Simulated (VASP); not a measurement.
# Ir2Al2: results and run times by method

The system is a slab of composition Ir2Al2. A run at the r²SCAN-D3(BJ) level (4 atoms, 6×6×3 k mesh) finished in 78 s in VASP, with 1 MPI rank on an Intel Xeon Platinum 8259CL (Cascade Lake).

Cell: 4 atoms, edges of 2.995, 2.995 and 6.989 Å, angles of 90°. Single points with forces and stress, computed with VASP 6.6.1. Settings: a 6×6×3 k mesh; no spin polarisation. Each one ran with 1 MPI rank on an Intel Xeon Platinum 8259CL (Cascade Lake).

| Method | Basis | Gap (eV) | Largest force (eV/Å) | Wall time |
| --- | --- | --- | --- | --- |
| PBEsol | PAW (Al, Ir), 400 eV | none | 1.771 | 17 s |
| r²SCAN-D3(BJ) | PAW (Al, Ir), 440 eV | none | 1.806 | 78 s |

No ratio is drawn from the two times, since the runs differ in settings. The forces show that the atoms are well away from equilibrium. The time of r²SCAN-D3(BJ) includes a first step with PBE, which took 22 s.

Each step of the r²SCAN-D3(BJ) run was launched with `mpirun -np 1 vasp_std > vasp.out`.

Times are wall-clock times, each measured once on a host shared with other jobs, which makes it rough. The results hold for the settings shown, and need not be converged.
